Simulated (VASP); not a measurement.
# What PBE and r²SCAN cost for TbBi

The system is a crystal of composition TbBi. A run at the r²SCAN level (2 atoms, 8×8×8 k mesh) took 30 min in VASP, with 1 MPI rank on an Intel Xeon.

Cell: 2 atoms, space group F-43m, edges of 5.058 Å, angles of 60°, 45.75 Å³ per atom. Single points, run with VASP 6.6.1. Settings: an 8×8×8 k mesh.
- PBE (plane waves to 600 eV with PAW (Bi_d, Tb); no spin polarisation): 2.9 min with 1 MPI rank on an Intel Xeon (Emerald Rapids); no gap, pressure 0.4 GPa
- r²SCAN (plane waves to 800 eV with PAW (Bi_d, Tb); spin-polarised; also populations): 30 min with 1 MPI rank on an Intel Xeon; gap 0.56 eV, pressure −1.1 GPa, net moment 6.00 μB

No cost ratio is given, since the runs differ in hardware and settings. The time of r²SCAN includes a first step with PBE, which took 10 min.

Each step of the r²SCAN run was launched with `mpirun -np 1 vasp_std > vasp.out`.

Times are wall-clock times, each measured once on a shared host, where other jobs can slow it. Gaps are read on the k mesh, which can miss the band edges. Some runs may not have reached the lowest state. The results hold for the settings shown, and need not be converged.
